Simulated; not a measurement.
# The cost of calculations on GeSb5

GeSb5 has 6 atoms, and is taken here with a charge of −1 and with spin multiplicity 1. A run at the RPA@PBE/def2-TZVPD level (334 basis functions) took 38 s, on 4 threads of an Arm Neoverse V1, building on an earlier run. Every run below took under a minute.

Neighbour distances: Sb–Sb 2.78 to 3.06 Å, Ge–Sb 2.74 to 3.06 Å. Single points, computed with an electronic-structure code. Settings: no search from other starts. Each one ran with 4 threads of an Arm Neoverse V1.

| Method | Basis | Energy (hartree) | Correlation energy (hartree) | HOMO–LUMO gap (eV) | Wall time | Notes |
| --- | --- | --- | --- | --- | --- | --- |
| PBE-D4 | def2-TZVPD (334 functions) | −3278.27208 | – | 1.10 | 13 s | core potential; started from an earlier run; also forces |
| revPBE-D4 | def2-TZVPD (334 functions) | −3278.67670 | – | 1.12 | 10 s | core potential; started from an earlier run |
| r²SCAN-D4 | def2-TZVPD (334 functions) | −3279.02895 | – | 1.28 | 19 s | core potential; started from an earlier run |
| HF | STO-3G (153 functions) | −33308.69960 | – | 6.90 | 8.5 s |  |
| BHLYP-D4 | def2-TZVPD (334 functions) | −3278.21764 | – | 3.45 | 37 s | core potential; started from an earlier run |
| PBE0-D4 | def2-TZVPD (334 functions) | −3278.35573 | – | 2.30 | 31 s | core potential; started from an earlier run |
| r²SCAN0-D4 | def2-TZVPD (334 functions) | −3278.85000 | – | 2.41 | 34 s | core potential; started from an earlier run |
| MP2 | def2-TZVPD (334 functions) | −3273.89941 | −2.02924 | – | 31 s | 29 frozen orbitals; core potential; started from an earlier run |
| RPA@PBE | def2-TZVPD (334 functions) | −3274.42914 | −2.65861 | – | 38 s | 29 frozen orbitals; core potential; started from an earlier run |

No ratio to PBE-D4/def2-TZVPD is drawn for the higher levels, since the runs differ in settings. The highest filled level lies above zero in at least one run, where the extra charge is then held only by the finite basis.

The RPA@PBE/def2-TZVPD run was launched with `dft run in.yaml --threads 4 --pin off --events-out ev --progress --plain --max-ram 4787MiB`.

Each time is the wall time of a single run on a shared host, where other jobs can slow it. The times of the program are those of a development build of December 2026. Results belong to these settings; their convergence is not shown here.
